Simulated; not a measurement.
# CH5AlBrCl: results and run times by method

CH5AlBrCl has 9 atoms, and is taken here as neutral and with spin multiplicity 1. A geometry optimisation at the B3LYP-D4/def2-SVP level (107 basis functions) needed 3.1 min, on 2 threads of an AMD EPYC 7R43 (Zen 3).

Neighbour distances at the start include: Al–Cl 2.11 Å, Al–C 1.94 Å, Br–H 1.51 Å, Al–H 1.57 Å. No bond of normal length joins CH4AlCl and HBr, which come within 1.86 Å. Geometry optimisation, run with an electronic-structure code. Settings: def2-SVP (107 functions). B3LYP-D4 took 3.1 min on 2 threads of an AMD EPYC 7R43 (Zen 3). Result: energy −3317.49172 hartree, dipole 1.95 D.

Neighbour distances at the start include: Al–Cl 2.12 Å, Al–C 1.95 Å, Br–H 1.51 Å, Al–H 1.57 Å. No bond of normal length joins CH4AlCl and HBr, which come within 1.86 Å. Geometry optimisation, computed with an electronic-structure code. Settings: def2-SVP (107 functions). PBE took 47 s on 2 threads of an Arm Neoverse V2. Result: energy −3316.67476 hartree, dipole 2.24 D.

The B3LYP-D4 run was launched with `dft run input.yaml --threads 2 --pin off --max-ram 3072MiB --backend cpu --events-out ev --progress --plain --runs-dir out`.

Each time is the wall time of a single run on a shared host, where other jobs can slow it. The program was a development build of December 2026, and later builds may differ in speed. Unless noted, its times include a search for a lower state from other starts. Results belong to these settings; their convergence is not shown here.
